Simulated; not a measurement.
# The cost of calculations on CH3Cl2OSi

CH3Cl2OSi (SMILES C[Si]([O])(Cl)Cl) has 8 atoms, and is taken here as neutral and with spin multiplicity 2. A geometry optimisation at the B3LYP-D4/def2-SVP level (97 basis functions) needed 1.8 min, on 1 thread of an Intel Xeon at 2.7 GHz. Every run below took under five minutes.

Neighbour distances at the start: Si–Cl 2.07 Å, Si–O 1.66 Å, Si–C 1.89 Å, C–H 1.11 Å. Geometry optimisations, computed with an electronic-structure code. Settings: def2-SVP (97 functions); unrestricted. Hardware for each run: 1 thread of an Intel Xeon at 2.7 GHz.

| Method | Energy (hartree) | Dipole (D) | Wall time |
| --- | --- | --- | --- |
| PBE-D4 | −1323.97973 | 2.36 | 66 s |
| B3LYP-D4 | −1324.69116 | 2.26 | 1.8 min |

No cost ratio is given, because of possibly different numbers of steps.

The B3LYP-D4 run was launched with `dft run input.yaml --threads 1 --pin off --max-ram 2560MiB --backend cpu --events-out ev --progress --plain --runs-dir out`.

Times are wall-clock times, each measured once on a host shared with other jobs, which makes it rough. The program was a development build of December 2026, and later builds may differ in speed. Unless noted, its times include a search for a lower state from other starts. Results belong to these settings; their convergence is not shown here.
